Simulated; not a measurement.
# The cost of calculations on CH9N3Sn

CH9N3Sn has 14 atoms, and is taken here with a charge of +1 and with spin multiplicity 2. A run at the MP2/def2-QZVPP level (580 basis functions) needed 16 s, on one NVIDIA H100 GPU and 1 thread of an AMD EPYC 7R13 (Zen 3). Every run below took under five minutes.

Neighbour distances: Sn–N 2.04 to 2.05 Å, Sn–C 2.15 Å, N–H 1.02 Å, C–H 1.10 Å. The geometry need not be a minimum. Single points, run with an electronic-structure code. Settings: unrestricted; core potential.

| Method | Basis | Energy (hartree) | Correlation energy (hartree) | Wall time | Hardware | Notes |
| --- | --- | --- | --- | --- | --- | --- |
| PBE | def2-SVP (127 functions) | −421.36728 | – | 21 s | 1 thread, AMD EPYC 7R13 (Zen 3) |  |
| r²SCAN | def2-SVP (127 functions) | −421.58613 | – | 61 s | 1 thread, AMD EPYC 7R13 (Zen 3) |  |
| B3LYP | def2-SVP (127 functions) | −421.69185 | – | 19 s | 1 thread, AMD EPYC 7R13 (Zen 3) |  |
| PBE0 | def2-SVP (127 functions) | −421.38037 | – | 20 s | 1 thread, AMD EPYC 7R13 (Zen 3) |  |
| ωB97M-V | def2-SVP (127 functions) | −421.45065 | – | 66 s | 1 thread, AMD EPYC 7R13 (Zen 3) |  |
| B2PLYP | def2-SVP (127 functions) | −421.10463 | – | 42 s | 1 thread, AMD EPYC 7R13 (Zen 3) | 13 frozen orbitals |
| MP2 | def2-QZVPP (580 functions) | −420.59848 | −0.95521 | 16 s | 1 × NVIDIA H100 + 1 thread, AMD EPYC 7R13 (Zen 3) | 13 frozen orbitals |

No ratio to PBE/def2-SVP is drawn for the higher levels, because of different hardware or settings or searches for a lower state.

The MP2/def2-QZVPP run was launched with `dft run in.yaml --threads 1 --pin off --events-out ev --progress --plain --max-ram 24576MiB --backend cuda --devices 0, --max-vram 18GiB`.

Times are wall-clock times, each measured once on a shared host, where other jobs can slow it. Other jobs may have used the GPU too. The program was a development build of December 2026, and later builds may differ in speed. Unless noted, its times include a search for a lower state from other starts. The results hold for the settings shown, and need not be converged.
